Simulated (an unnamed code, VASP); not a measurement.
# Timings for YAl2Ge2: PBE and more

The system is a crystal of composition YAl2Ge2.

Starting cell: 5 atoms, space group P-3m1, edges of 4.205, 4.205 and 6.699 Å, angles of 90°, 90° and 120°, 20.52 Å³ per atom. Relaxations of cell and atoms, computed with the unnamed code. Settings: no spin polarisation.

| Method | Basis | k mesh | Relaxed volume (Å³/atom) | Gap (eV) | Wall time | Hardware |
| --- | --- | --- | --- | --- | --- | --- |
| LDA | PAW (an earlier set), 420 eV | 9×9×5 | 19.78 | none | 28 s | 2 threads, Arm Neoverse V1 |
| PBE | PAW (an earlier set), 420 eV | 9×9×5 | 21.05 | none | 26 s | 2 threads, Arm Neoverse V1 |
| r²SCAN | PAW (an earlier set), 500 eV | 9×9×5 | 20.68 | none | 58 s | 2 threads, Arm Neoverse V1 |
| r²SCAN | PAW, 500 eV | 12×12×6 | 20.70 | none | 3.0 min | 1 thread, Arm Neoverse V2 |

No ratio to PBE is drawn for r²SCAN (9×9×5 mesh) or r²SCAN (12×12×6 mesh), since the runs differ in hardware or settings.

Another cell: 5 atoms, space group P-3m1, edges of 4.218, 4.218 and 6.630 Å, angles of 90°, 90° and 120°, 20.43 Å³ per atom. Single point with forces and stress, run with VASP 6.6.1. Settings: plane waves to 410 eV with PAW (Al, Ge_d, Y_sv); a 3×3×2 k mesh; no spin polarisation; HSE06. Result: no gap, pressure 0.9 GPa, largest force 0.223 eV/Å.

HSE06 includes a first step with PBE.

Each step of the HSE06 run was launched with `mpirun -np 1 vasp_std > vasp.out`.

Times are wall-clock times, each measured once on a shared host, where other jobs can slow it. The unnamed code was a development build of December 2026, and later builds may differ in speed. The 3×3×2 mesh is coarse, and a denser one would cost more. The results hold for the settings shown, and need not be converged.
